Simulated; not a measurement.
# How long does CCSD(T) take for GeSi2NH7Cl4?

GeSi2NH7Cl4 has 15 atoms, and is taken here as neutral and with spin multiplicity 1. A run at the CCSD(T)/def2-TZVPP level (429 basis functions) took 20 s, on one NVIDIA H100 GPU and 4 threads of an AMD EPYC 7R13 (Zen 3).

Neighbour distances include: Ge–Cl 2.12 to 2.13 Å, Ge–N 1.82 Å, Si–N 1.76 Å, Cl–H 1.29 Å. No bond of normal length joins GeSi2NH6Cl3 and HCl, which come within 2.11 Å. The geometry need not be a minimum. Single points, run with an electronic-structure code.

| Method | Basis | Energy (hartree) | Correlation energy (hartree) | HOMO–LUMO gap (eV) | Wall time | Hardware | Notes |
| --- | --- | --- | --- | --- | --- | --- | --- |
| BLYP-D4 | def2-TZVPP (429 functions) | −4556.09088 | – | – | 2.8 s | 1 × NVIDIA H100 + 4 threads, AMD EPYC 7R13 (Zen 3) |  |
| PBE-D4 | def2-TZVPP (429 functions) | −4554.61905 | – | – | 2.8 s | 1 × NVIDIA H100 + 4 threads, AMD EPYC 7R13 (Zen 3) |  |
| B97M-V | def2-TZVPP (429 functions) | −4555.03093 | – | – | 3.7 s | 1 × NVIDIA H100 + 4 threads, AMD EPYC 7R13 (Zen 3) |  |
| r²SCAN-D4 | def2-TZVPP (429 functions) | −4555.84282 | – | – | 2.8 s | 1 × NVIDIA H100 + 4 threads, AMD EPYC 7R13 (Zen 3) |  |
| HF | STO-3G (84 functions) | −4499.32164 | – | – | 1.1 s | 4 threads, AMD EPYC 7R13 (Zen 3) |  |
| B3LYP-D4 | def2-TZVPP (429 functions) | −4556.22966 | – | – | 2.4 s | 1 × NVIDIA H100 + 4 threads, AMD EPYC 7R13 (Zen 3) |  |
| PBE0-D4 | def2-TZVPP (429 functions) | −4554.88770 | – | 6.84 | 3.0 s | 1 × NVIDIA H100 + 4 threads, AMD EPYC 7R13 (Zen 3) |  |
| ωB97M-V | def2-TZVPP (429 functions) | −4555.77631 | – | – | 3.8 s | 1 × NVIDIA H100 + 4 threads, AMD EPYC 7R13 (Zen 3) |  |
| B2PLYP | def2-TZVPP (429 functions) | −4554.87421 | – | – | 3.8 s | 1 × NVIDIA H100 + 4 threads, AMD EPYC 7R13 (Zen 3) | 40 frozen orbitals |
| MP2 | def2-QZVPP (776 functions) | −4552.03528 | −1.86171 | – | 6.5 s | 1 × NVIDIA H100 + 4 threads, AMD EPYC 7R13 (Zen 3) | 40 frozen orbitals |
| RPA@PBE | def2-TZVPP (429 functions) | −4552.40358 | −2.47055 | – | 4.2 s | 1 × NVIDIA H100 + 4 threads, AMD EPYC 7R13 (Zen 3) | 40 frozen orbitals |
| CCSD(T) | def2-TZVPP (429 functions) | −4551.70920 | −1.64919 | – | 20 s | 1 × NVIDIA H100 + 4 threads, AMD EPYC 7R13 (Zen 3) | 40 frozen orbitals |

No ratio to PBE-D4/def2-TZVPP is drawn for the higher levels, because of different settings or a GPU on a shared host.

The CCSD(T)/def2-TZVPP run was launched with `dft run in.yaml --threads 4 --pin off --events-out ev --progress --plain --max-ram 41984MiB --backend cuda --devices 0, --max-vram 37GiB`.

Times are wall-clock times, each measured once on a shared host, where other jobs can slow it. Other jobs may have used the GPU too. The times of the program are those of a development build of December 2026. Unless noted, its times include a search for a lower state from other starts. The results hold for the settings shown, and need not be converged.
